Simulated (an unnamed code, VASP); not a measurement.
# Timings for Ga6Si2C2N6: PBEsol, HSE06 and more

The system is an interface cell of composition Ga6Si2C2N6. A run at the HSE06 level (16 atoms, 3×4×1 k mesh) needed 31 min in VASP, on one NVIDIA H100 GPU and 4 MPI ranks on an AMD EPYC 7R13 (Zen 3).

Cell: 16 atoms, edges of 5.223, 3.183 and 10.849 Å, angles of 90°. Single points with forces and stress, computed with VASP 6.6.1. Settings: no spin polarisation.
- PBEsol (plane waves to 520 eV with PAW (C, Ga_d, N, Si); 4×6×2 mesh; also fields on a grid): 11 min with 1 MPI rank on a virtual AMD Turin; gap 2.18 eV, largest force 0.034 eV/Å
- r²SCAN (plane waves to 580 eV with PAW (C, Ga_d, N, Si); 3×4×1 mesh): 11 min with 1 MPI rank on a virtual AMD Turin; gap 2.60 eV, largest force 0.161 eV/Å
- HSE06 (plane waves to 520 eV with PAW (C, Ga_d, N, Si); 3×4×1 mesh; PRECFOCK = Fast): 31 min on one NVIDIA H100 GPU and 4 MPI ranks on an AMD EPYC 7R13 (Zen 3); gap 3.40 eV, largest force 0.160 eV/Å

No ratio to PBEsol is drawn for r²SCAN or HSE06, since the runs differ in hardware or settings. The times of r²SCAN and HSE06 include a first step with PBE, which took 3.6 min and 66 s. A busy host probably lengthened the runs of PBEsol, r²SCAN and HSE06.

The cell is the same as above. Single points with forces, populations and analysis of states, run with the unnamed code. Settings: a 3×4×1 k mesh; no spin polarisation. Each run used one NVIDIA GB300 GPU and 8 threads of an Arm Neoverse V2.
- r²SCAN (plane waves to 500 eV with PAW): gap 2.60 eV, largest force 0.107 eV/Å
- HSE06 (plane waves to 420 eV with PAW): gap 3.38 eV, largest force 0.144 eV/Å

Each step of the HSE06 (VASP) run was launched with `mpirun -np 4 vasp_std > vasp.out`.

Each time is the wall time of a single run on a shared host, where other jobs can slow it. Other jobs may have used the GPU too. The unnamed code was a development build of December 2026. Gaps lie between the cell's highest filled and lowest empty level on the k mesh. The results hold for the settings shown, and need not be converged.
